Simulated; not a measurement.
# What PBEsol and HSE06 cost for Y9In7O24

The system is a periodic cell of composition Y9In7O24. A run at the HSE06 level (80 atoms, 1×1×1 k mesh) needed 34 s, on one NVIDIA GB300 GPU and 8 threads of an Arm Neoverse V2. Every run below took under a minute.

Cell: 80 atoms, space group P1, edges of 10.386 Å, angles of 90°, 14.01 Å³ per atom. Single point with forces, populations and analysis of states, computed with an electronic-structure code. Settings: plane waves to 420 eV with PAW; a 1×1×1 k mesh; no spin polarisation. HSE06 took 34 s on one NVIDIA GB300 GPU and 8 threads of an Arm Neoverse V2. Result: gap 4.03 eV, largest force 0.197 eV/Å.

Starting cell: 80 atoms, space group P1, edges of 10.376 Å, angles of 90°, 13.96 Å³ per atom. Relaxation of the atoms and part of the cell, computed with an electronic-structure code. Further output: populations. Settings: plane waves to 420 eV with PAW; a 1×1×1 shifted k mesh; no spin polarisation; symmetry off. PBEsol took 8.4 s on one NVIDIA GB300 GPU and 8 threads of an Arm Neoverse V2. Result: relaxed volume 14.01 Å³/atom, gap 3.03 eV.

The HSE06 run was launched with `dft run in.yaml --threads 8 --pin off --max-ram 118750MiB --runs-dir r --events-out ev --progress --plain --backend cuda --devices 0,`.

Each time is the wall time of a single run on a shared host, where other jobs can slow it. Other jobs may have used the GPU too. The times of the program are those of a development build of December 2026. Gaps are read on the k mesh, which can miss the band edges. The results hold for the settings shown, and need not be converged.
